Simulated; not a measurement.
# How long does PBE0 take for CH3F2GeK?

CH3F2GeK has 8 atoms, and is taken here as neutral and with spin multiplicity 3, which need not be its ground state. A run at the PBE0/def2-TZVPD level (234 basis functions) needed 46 s, on 2 threads of an Arm Neoverse V2. Every run below took under a minute.

Neighbour distances include: K–Ge 3.35 Å, Ge–F 1.91 Å, Ge–C 2.04 Å, K–F 2.41 Å. Single point, run with an electronic-structure code. Settings: def2-TZVPD (234 functions); unrestricted. PBE0 took 46 s on 2 threads of an Arm Neoverse V2. Result: energy −2915.97013 hartree.

Another geometry was used too. Neighbour distances include: K–Ge 3.34 Å, Ge–F 1.89 Å, Ge–C 2.03 Å, K–F 2.41 Å. Single point, run with an electronic-structure code. Settings: def2-SVP (113 functions); unrestricted; no search from other starts. r²SCAN-D4 took 6.0 s on 2 threads of an Arm Neoverse V2. Result: energy −2915.86359 hartree.

The PBE0/def2-TZVPD run was launched with `dft run input.yaml --threads 2 --pin off --max-ram 4350MiB --events-out events.jsonl --progress --plain --runs-dir runs`.

Times are wall-clock times, each measured once on a host shared with other jobs, which makes it rough. The program was a development build of December 2026, and later builds may differ in speed. Unless noted, its times include a search for a lower state from other starts. The results hold for the settings shown, and need not be converged.
